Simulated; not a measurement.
How long does CCSD(T) take for CH6F3PSi2?

CH6F3PSi2 (SMILES F[SiH2]P[SiH2]C(F)F) has 13 atoms, and is taken here as neutral and with spin multiplicity 1. A run at the CCSD(T)/def2-SVP level (140 basis functions) took 26 s, on 4 threads of an Arm Neoverse V1. Every run below took under a minute.

Neighbour distances include: Si–P 2.26 to 2.28 Å, Si–F 1.65 Å, Si–C 1.94 Å, C–F 1.37 to 1.38 Å. Single points, run with an electronic-structure code. Each run used 4 threads of an Arm Neoverse V1.

Method   Basis                       Energy (hartree)  Correlation energy (hartree)  Wall time  Notes
MP2      def2-TZVPP (334 functions)  −1259.83641       −1.31130                      9.3 s      19 frozen orbitals
CCSD(T)  def2-SVP (140 functions)    −1258.86389       −1.09168                      26 s       19 frozen orbitals

No ratio is drawn from the two times, since the runs differ in settings.

Another geometry was used too. Neighbour distances include: Si–P 2.23 to 2.24 Å, Si–F 1.61 Å, Si–C 1.94 Å, C–F 1.36 Å. Single point, run with an electronic-structure code. Settings: def2-SVP (140 functions); no search from other starts. r²SCAN-D4 took 2.2 s on 4 threads of an Arm Neoverse V1. Result: energy −1260.85150 hartree.

The CCSD(T)/def2-SVP run was launched with:
    dft run input.yaml --threads 4 --pin off --max-ram 7830MiB --events-out events.jsonl --progress --plain --runs-dir runs

Each time is the wall time of a single run on a shared host, where other jobs can slow it. The program was a development build of December 2026, and later builds may differ in speed. Unless noted, its times include a search for a lower state from other starts. The results hold for the settings shown, and need not be converged.
